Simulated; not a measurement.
# Timings for Mg3S4: PBE, RPA@PBE and more

Mg3S4 has 7 atoms, and is taken here with a charge of −1 and with spin multiplicity 2. A run at the RPA@PBE/def2-TZVPD level (289 basis functions) finished in 24 s, on 4 threads of an Arm Neoverse V2, building on an earlier run.

Neighbour distances: S–S 2.10 to 2.14 Å, Mg–S 2.47 to 2.48 Å. No bond of normal length joins Mg, MgS4 and Mg, which come within 3.22 Å. Single points, computed with an electronic-structure code. Settings: def2-TZVPD (289 functions); unrestricted; no search from other starts; started from an earlier run. Each one ran with 4 threads of an Arm Neoverse V2.

| Method | Energy (hartree) | Correlation energy (hartree) | Wall time | Notes |
| --- | --- | --- | --- | --- |
| PBE-D4 | −2192.20312 | – | 13 s | also forces |
| B97M-V | −2192.66616 | – | 43 s |  |
| r²SCAN-D4 | −2193.02642 | – | 34 s |  |
| HF | −2189.12622 | – | 1.8 min |  |
| PBE0-D4 | −2192.36571 | – | 22 s |  |
| MP2 | −2190.39921 | −1.27296 | 31 s | 23 frozen orbitals |
| RPA@PBE | −2191.10431 | −2.07605 | 24 s | 23 frozen orbitals |

No ratio to PBE-D4 is drawn for the higher levels, since the runs differ in settings. ⟨S²⟩ of the unrestricted determinant reaches 0.98, against 0.75 for a pure spin state.

The RPA@PBE run was launched with `dft run in.yaml --threads 4 --pin off --events-out ev --progress --plain --max-ram 4787MiB`.

Times are wall-clock times, each measured once on a host shared with other jobs, which makes it rough. The program was a development build of December 2026, and later builds may differ in speed. Results belong to these settings; their convergence is not shown here.
